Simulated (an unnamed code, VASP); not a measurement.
# The cost of calculations on LuGa3Sb4

The system is a crystal of composition LuGa3Sb4. A relaxation of cell and atoms at the r²SCAN+rVV10 level (8 atoms, 4×4×4 k mesh) needed 74 min in VASP, with 1 MPI rank on an AMD EPYC (Zen 5).

Starting cell: 8 atoms, space group I-43m, edges of 6.210 Å, angles of 109.5°, 23.05 Å³ per atom. Relaxation of cell and atoms, computed with VASP 6.6.1. Settings: plane waves to 660 eV with PAW (Ga_d, Lu, Sb); a 4×4×4 k mesh; no spin polarisation. r²SCAN+rVV10 took 74 min with 1 MPI rank on an AMD EPYC (Zen 5). Result: relaxed volume 23.57 Å³/atom, no gap.

The time of r²SCAN+rVV10 includes a first relaxation with PBE, which took 7.8 min.

Starting cell: 8 atoms, space group I-43m, edges of 6.417 Å, angles of 109.5°, 25.43 Å³ per atom. Relaxation of cell and atoms, computed with the unnamed code. Further output: fields on a grid. Settings: plane waves to 420 eV with PAW; a 4×4×4 k mesh; no spin polarisation; PBEsol. Result: relaxed volume 23.05 Å³/atom, no gap.

Each step of the r²SCAN+rVV10 run was launched with `mpirun -np 1 vasp_std > vasp.out`.

Times are wall-clock times, each measured once on a shared host, where other jobs can slow it. The unnamed code was a development build of December 2026. Results belong to these settings; their convergence is not shown here.
